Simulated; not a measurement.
# YbSi2: results and run times by method

The system is a periodic cell of composition YbSi2. A run at the r²SCAN level (24 atoms, 3×3×3 k mesh) finished in 5.9 s, on 8 threads of an Intel Xeon 6975P-C (Granite Rapids).

Cell: 24 atoms, space group P6/mmm, edges of 7.652, 8.008 and 8.008 Å, angles of 120°, 90° and 90°, 17.71 Å³ per atom. Single point with forces and stress, run with an electronic-structure code. Settings: plane waves to 420 eV with PAW; a 3×3×3 k mesh; no spin polarisation. PBEsol took 2.2 s on 8 threads of an Intel Xeon Platinum 8581C (Emerald Rapids). Result: no gap, pressure 0.2 GPa.

Another cell: 24 atoms, space group P6/mmm, edges of 7.910, 8.010 and 8.010 Å, angles of 120°, 90° and 90°, 18.31 Å³ per atom. Single point with forces and stress, run with an electronic-structure code. Settings: plane waves to 500 eV with PAW; a 3×3×3 k mesh; no spin polarisation. r²SCAN took 5.9 s on 8 threads of an Intel Xeon 6975P-C (Granite Rapids). Result: no gap, pressure 0.4 GPa.

The r²SCAN run was launched with `dft run input.yaml --threads 8 --pin off --max-ram 14336MiB --backend cpu --events-out ev --progress --plain --runs-dir out`.

Times are wall-clock times, each measured once on a shared host, where other jobs can slow it. The program was a development build of December 2026, and later builds may differ in speed. The results hold for the settings shown, and need not be converged.
